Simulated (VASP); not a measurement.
# Zn8GaAl15O32: results and run times by method

The system is a supercell of composition Zn8GaAl15O32. A run at the HSE06 level (56 atoms, 1×1×1 shifted k mesh) finished in 28 min in VASP, with 1 MPI rank on an AMD EPYC (Zen 4).

Cell: 56 atoms, edges of 8.091 Å, angles of 90°, 9.46 Å³ per atom. Single points with forces and stress, computed with VASP 6.6.1. Settings: plane waves to 520 eV with PAW (Al, Ga_d, O, Zn); a 1×1×1 shifted k mesh; no spin polarisation; symmetry off. Each run used 1 MPI rank on an AMD EPYC (Zen 4).
- PBEsol (also fields on a grid): 5.4 min; gap 4.16 eV, pressure 1.8 GPa, largest force 0.070 eV/Å
- HSE06 (PRECFOCK = Fast): 28 min; gap 6.23 eV, pressure 0.7 GPa, largest force 0.287 eV/Å

No ratio is drawn from the two times, since the runs differ in settings. The gap is 2.07 eV wider with HSE06 than with PBEsol. The time of HSE06 includes a first step with PBE, which took 4.6 min.

Each step of the HSE06 run was launched with `mpirun -np 1 vasp_std > vasp.out`.

Times are wall-clock times, each measured once on a host shared with other jobs, which makes it rough. Gaps lie between the cell's highest filled and lowest empty level on the k mesh. The 1×1×1 mesh is coarse, and a denser one would cost more. The results hold for the settings shown, and need not be converged.
